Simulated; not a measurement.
# Timings for C4H6F2Ge: r²SCAN, CCSD(T) and more

C4H6F2Ge (SMILES F[CH]1C=C[CH2][GeH]1[F]) has 13 atoms, and is taken here as neutral and with spin multiplicity 1. A run at the CCSD(T)/def2-SVP level (146 basis functions) finished in 51 s, on 4 threads of an Arm Neoverse V1. Every run below took under a minute.

Neighbour distances include: Ge–F 1.76 Å, Ge–C 1.97 to 1.99 Å, C–F 1.40 Å, C–C 1.35 to 1.51 Å. Single points, run with an electronic-structure code. Hardware for each run: 4 threads of an Arm Neoverse V1.
- MP2 (def2-TZVPP, 318 functions; 15 frozen orbitals): 10 s; energy −2430.76367 hartree, correlation energy −1.39801 hartree
- CCSD(T) (def2-SVP, 146 functions; 15 frozen orbitals): 51 s; energy −2429.87538 hartree, correlation energy −1.20055 hartree

No ratio is drawn from the two times, since the runs differ in settings.

Another geometry was used too. Neighbour distances include: Ge–F 1.77 Å, Ge–C 2.00 to 2.01 Å, C–F 1.39 Å, C–C 1.33 to 1.50 Å. Single point, run with an electronic-structure code. Settings: def2-SVP (146 functions); no search from other starts. r²SCAN-D4 took 2.5 s on 4 threads of an Arm Neoverse V1. Result: energy −2432.01442 hartree.

The CCSD(T)/def2-SVP run was launched with `dft run input.yaml --threads 4 --pin off --max-ram 7830MiB --events-out events.jsonl --progress --plain --runs-dir runs`.

Each time is the wall time of a single run on a host shared with other jobs, which makes it rough. The program was a development build of December 2026, and later builds may differ in speed. Unless noted, its times include a search for a lower state from other starts. Results belong to these settings; their convergence is not shown here.
